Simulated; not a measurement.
# The cost of calculations on LaRu3Si2

The system is a crystal of composition LaRu3Si2. A run at the r²SCAN level (12 atoms, 6×6×4 k mesh) needed 20 s, on 4 threads of an AMD EPYC 7R43 (Zen 3). Every run below took under five minutes.

Cell: 12 atoms, space group P6_3/mcm, edges of 5.653, 5.653 and 7.272 Å, angles of 90°, 90° and 120°, 16.77 Å³ per atom. Single points with forces, stress and populations, computed with an electronic-structure code. Settings: a 6×6×4 k mesh; no spin polarisation. Hardware for each run: 4 threads of an AMD EPYC 7R43 (Zen 3).

| Method | Basis | Gap (eV) | Pressure (GPa) | Largest force (eV/Å) | Wall time | Notes |
| --- | --- | --- | --- | --- | --- | --- |
| LDA | PAW, 420 eV | none | −9.2 | 0.007 | 11 s |  |
| PBEsol | PAW, 420 eV | none | −5.7 | 0.012 | 15 s |  |
| r²SCAN | PAW, 500 eV | none | −2.6 | 0.059 | 20 s | also fields on a grid |

No ratio to LDA is drawn for r²SCAN, since the runs differ in settings.

Starting cell: 12 atoms, space group P6_3/mcm, edges of 5.693, 5.693 and 7.196 Å, angles of 90°, 90° and 120°, 16.83 Å³ per atom. Relaxation at fixed volume, computed with an electronic-structure code. Settings: plane waves to 500 eV with PAW; a 6×6×4 k mesh; no spin polarisation. r²SCAN took 2.2 min on 4 threads of an Intel Xeon 6975P-C (Granite Rapids). Result: no gap.

The r²SCAN (single point) run was launched with `dft run input.yaml --threads 4 --pin off --max-ram 8192MiB --backend cpu --events-out ev --progress --plain --runs-dir out`.

Times are wall-clock times, each measured once on a shared host, where other jobs can slow it. The program was a development build of December 2026, and later builds may differ in speed. The results hold for the settings shown, and need not be converged.
